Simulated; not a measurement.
# BSiH4Se: results and run times by method

BSiH4Se (SMILES B=[Se+][SiH3]) has 7 atoms, and is taken here with a charge of +1 and with spin multiplicity 3, which need not be its ground state. A run at the PBE0/def2-TZVPD level (173 basis functions) needed 35 s, on 1 thread of an Intel Xeon 6975P-C (Granite Rapids). Every run below took under a minute.

Neighbour distances: Si–Se 2.47 Å, B–Se 1.79 Å, Si–H 1.47 to 1.48 Å, B–H 1.18 Å. Single point, computed with an electronic-structure code. Settings: def2-TZVPD (173 functions); unrestricted. PBE0 took 35 s on 1 thread of an Intel Xeon 6975P-C (Granite Rapids). Result: energy −2717.42962 hartree.

Another geometry was used too. Neighbour distances: Si–Se 2.57 Å, B–Se 1.71 Å, Si–H 1.46 Å, B–H 1.15 Å. Single point, computed with an electronic-structure code. Settings: def2-SVP (84 functions); unrestricted; no search from other starts. r²SCAN-D4 took 3.3 s on 1 thread of an Intel Xeon 6975P-C (Granite Rapids). Result: energy −2717.39740 hartree.

The PBE0/def2-TZVPD run was launched with `dft run input.yaml --threads 1 --pin off --max-ram 2610MiB --events-out events.jsonl --progress --plain --runs-dir runs`.

Times are wall-clock times, each measured once on a shared host, where other jobs can slow it. The program was a development build of December 2026, and later builds may differ in speed. Unless noted, its times include a search for a lower state from other starts. Results belong to these settings; their convergence is not shown here.
